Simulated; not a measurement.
# C2H9BO2: results and run times by method

C2H9BO2 (SMILES OCC[BH2-][OH2+]) has 14 atoms, and is taken here as neutral and with spin multiplicity 1. A run at the CCSD(T)/def2-SVP level (115 basis functions) finished in 6.0 s, on 2 threads of an Intel Xeon 6975P-C (Granite Rapids).

Neighbour distances include: C–O 1.44 Å, B–O 1.65 Å, C–C 1.51 Å, B–C 1.62 Å. Single points, computed with an electronic-structure code. Hardware for each run: 2 threads of an Intel Xeon 6975P-C (Granite Rapids).

| Method | Basis | Energy (hartree) | Correlation energy (hartree) | HOMO–LUMO gap (eV) | Dipole (D) | Wall time | Notes |
| --- | --- | --- | --- | --- | --- | --- | --- |
| PBE0 | def2-SVPD (178 functions) | −256.45840 | – | 7.52 | 3.94 | 2.9 s | also forces |
| MP2 | def2-TZVPP (281 functions) | −256.45358 | −0.97755 | – | – | 4.8 s | 5 frozen orbitals |
| CCSD(T) | def2-SVP (115 functions) | −256.03431 | −0.85638 | – | – | 6.0 s | 5 frozen orbitals |

No ratio to PBE0/def2-SVPD is drawn for MP2/def2-TZVPP or CCSD(T)/def2-SVP, since the runs differ in settings.

Another geometry was used too. Neighbour distances include: C–O 1.44 Å, B–O 1.65 Å, C–C 1.53 Å, B–C 1.64 Å. Single point, run with an electronic-structure code. Settings: def2-SVP (115 functions); no search from other starts. r²SCAN-D4 took 1.0 s on 2 threads of an Intel Xeon 6975P-C (Granite Rapids). Result: energy −256.57980 hartree, HOMO–LUMO gap 7.13 eV.

The CCSD(T)/def2-SVP run was launched with `dft run input.yaml --threads 2 --pin off --max-ram 5220MiB --events-out events.jsonl --progress --plain --runs-dir runs`.

Each time is the wall time of a single run on a shared host, where other jobs can slow it. The program was a development build of December 2026, and later builds may differ in speed. Unless noted, its times include a search for a lower state from other starts. The results hold for the settings shown, and need not be converged.
